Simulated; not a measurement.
How long does CCSD(T) take for C2H3Se?

C2H3Se (SMILES C[C]=[Se]) has 6 atoms, and is taken here as neutral and with spin multiplicity 2. A run at the CCSD(T)/def2-SVP level (75 basis functions) needed 44 s, on 1 thread of an AMD EPYC (Zen 3). Every run below took under a minute.

Neighbour distances: C–Se 1.72 Å, C–C 1.47 Å, C–H 1.11 Å. Single points, run with an electronic-structure code. Settings: unrestricted. Each run used 1 thread of an AMD EPYC (Zen 3).

Method   Basis                       Energy (hartree)  Correlation energy (hartree)  Dipole (D)  Wall time  Notes
PBE0     def2-TZVPD (158 functions)  −2479.13266       –                             1.96        30 s       also forces
MP2      def2-TZVPP (152 functions)  −2477.83602       −0.55272                      –           41 s       11 frozen orbitals
CCSD(T)  def2-SVP (75 functions)     −2477.42319       −0.52432                      –           44 s       11 frozen orbitals

No ratio to PBE0/def2-TZVPD is drawn for MP2/def2-TZVPP or CCSD(T)/def2-SVP, since the runs differ in settings. ⟨S²⟩ of the unrestricted determinant reaches 1.14, against 0.75 for a pure spin state. The T1 diagnostic reaches 0.048, so coupled cluster is less dependable here than usual.

Another geometry was used too. Neighbour distances: C–Se 1.71 Å, C–C 1.46 Å, C–H 1.09 Å. Single point, computed with an electronic-structure code. Settings: def2-SVP (75 functions); unrestricted; no search from other starts. r²SCAN-D4 took 8.4 s on 1 thread of an AMD EPYC (Zen 3). Result: energy −2479.08274 hartree.

The CCSD(T)/def2-SVP run was launched with:
    dft run input.yaml --threads 1 --pin off --max-ram 2610MiB --events-out events.jsonl --progress --plain --runs-dir runs

Each time is the wall time of a single run on a shared host, where other jobs can slow it. The program was a development build of December 2026, and later builds may differ in speed. Unless noted, its times include a search for a lower state from other starts. The results hold for the settings shown, and need not be converged.
